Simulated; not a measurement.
The cost of calculations on Mg8Ga16O31

The system is a supercell of composition Mg8Ga16O31 with a charge of +2 per cell. A run at the HSE06 level (55 atoms, 1×1×1 shifted k mesh) finished in 16 s, on one NVIDIA GB300 GPU and 8 threads of an Arm Neoverse V2. Every run below took under a minute.

Cell: 55 atoms, edges of 8.360 Å, angles of 90°, 10.62 Å³ per atom. Single point with forces, populations and analysis of states, computed with an electronic-structure code. Settings: plane waves to 420 eV with PAW; a 1×1×1 shifted k mesh; no spin polarisation; symmetry off. HSE06 took 16 s on one NVIDIA GB300 GPU and 8 threads of an Arm Neoverse V2. Result: gap 5.01 eV, largest force 0.192 eV/Å.

Starting cell: 55 atoms, edges of 8.360 Å, angles of 90°, 10.62 Å³ per atom. Its atoms' positions may differ from those above. Relaxation of the atoms, computed with an electronic-structure code. Further output: populations. Settings: plane waves to 420 eV with PAW; a 1×1×1 shifted k mesh; no spin polarisation; symmetry off. PBEsol took 4.4 s on one NVIDIA GB200 GPU and 8 threads of an Arm Neoverse V2. Result: gap 3.49 eV.

The HSE06 run was launched with:
    dft run in.yaml --threads 8 --pin off --max-ram 118750MiB --runs-dir r --events-out ev --progress --plain --backend cuda --devices 0,

Each time is the wall time of a single run on a shared host, where other jobs can slow it. Other jobs may have used the GPU too. The program was a development build of December 2026, and later builds may differ in speed. Gaps lie between the cell's highest filled and lowest empty level on the k mesh. The 1×1×1 mesh is coarse, and a denser one would cost more. Results belong to these settings; their convergence is not shown here.
